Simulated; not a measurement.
# How long does HSE06 take for In32As32O?

The system is a supercell of composition In32As32O with a charge of +1 per cell. A run at the HSE06 level (65 atoms, 1×1×1 shifted k mesh) finished in 2.9 min, on one NVIDIA GB200 GPU and 8 threads of an Arm Neoverse V2.

Cell: 65 atoms, edges of 12.175 Å, angles of 90°, 27.76 Å³ per atom. Single points with forces, populations and analysis of states, computed with an electronic-structure code. Settings: a 1×1×1 shifted k mesh; spin-polarised; symmetry off. Each run used one NVIDIA GB200 GPU and 8 threads of an Arm Neoverse V2.

| Method | Basis | Gap (eV) | Largest force (eV/Å) | Net moment (μB) | Wall time |
| --- | --- | --- | --- | --- | --- |
| r²SCAN | PAW, 500 eV | none | 0.106 | 0.96 | 11 s |
| HSE06 | PAW, 420 eV | 0.15 | 0.230 | 1.00 | 2.9 min |

No cost ratio is given, since the runs differ in settings. At one k point in this cell, the results of HSE06 may be off.

The HSE06 run was launched with `dft run in.yaml --threads 8 --pin off --max-ram 118750MiB --runs-dir r --events-out ev --progress --plain --backend cuda --devices 0, --max-vram 170GiB`.

Times are wall-clock times, each measured once on a host shared with other jobs, which makes it rough. Other jobs may have used the GPU too. The times of the program are those of a development build of December 2026. With spin, its times can include a search for a lower state. Gaps lie between the cell's highest filled and lowest empty level on the k mesh. The 1×1×1 mesh is coarse, and a denser one would cost more. Results belong to these settings; their convergence is not shown here.
